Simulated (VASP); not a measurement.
# The cost of calculations on CdCN2H4OCl2

The system is a periodic cell of composition CdCN2H4OCl2. A run at the r²SCAN level (22 atoms, 6×3×2 k mesh) needed 28 min in VASP, with 1 MPI rank on an AMD EPYC 7R13 (Zen 3).

Cell: 22 atoms, space group P-1, edges of 3.778, 8.125 and 10.051 Å, angles of 74.8°, 81.8° and 81.8°, 13.31 Å³ per atom. Single points with forces, stress and field gradients, run with VASP 6.6.1. Settings: a 6×3×2 k mesh; no spin polarisation.

| Method | Basis | Gap (eV) | Pressure (GPa) | Largest force (eV/Å) | Wall time | Hardware |
| --- | --- | --- | --- | --- | --- | --- |
| PBEsol | PAW (C, Cd, Cl, H, N, O), 520 eV | 3.47 | −0.3 | 0.324 | 11 min | 1 MPI rank, Intel Xeon Platinum 8375C (Ice Lake) |
| r²SCAN | PAW (C, Cd, Cl, H, N, O), 580 eV | 4.20 | −0.6 | 0.298 | 28 min | 1 MPI rank, AMD EPYC 7R13 (Zen 3) |

No cost ratio is given, since the runs differ in hardware and settings. The time of r²SCAN includes a first step with PBE, which took 6.4 min.

Each step of the r²SCAN run was launched with `mpirun -np 1 vasp_std > vasp.out`.

Times are wall-clock times, each measured once on a host shared with other jobs, which makes it rough. Gaps are read on the k mesh, which can miss the band edges. Results belong to these settings; their convergence is not shown here.
